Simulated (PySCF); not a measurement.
# The cost of calculations on C7H8O

C7H8O (SMILES C=CC1C=CC(=O)C1) has 16 atoms, and is taken here as neutral and with spin multiplicity 1. A TDDFT calculation at the PBE0/def2-SVPD level (227 basis functions) finished in 36 s in PySCF, on 1 thread of an Arm Neoverse V2. Every run below took under a minute.

Neighbour distances: C–O 1.21 Å, C–C 1.32 to 1.54 Å, C–H 1.08 to 1.09 Å. TDDFT calculations with polarisability, run with PySCF 2.14.0 (with in-house routines). Settings: density fitting. Each run used 1 thread of an Arm Neoverse V2.
- KT2 (IGLO-II, 224 functions; 3 singlets; Tamm–Dancoff): 34 s; lowest singlet excitation 3.40 eV, HOMO–LUMO gap 3.31 eV
- PBE0 (def2-SVPD, 227 functions; 6 singlets and 2 triplets): 36 s; lowest singlet excitation 3.78 eV, HOMO–LUMO gap 5.63 eV

No ratio is drawn from the two times, since the runs differ in settings.

Times are wall-clock times, each measured once on a host shared with other jobs, which makes it rough. The results hold for the settings shown, and need not be converged.
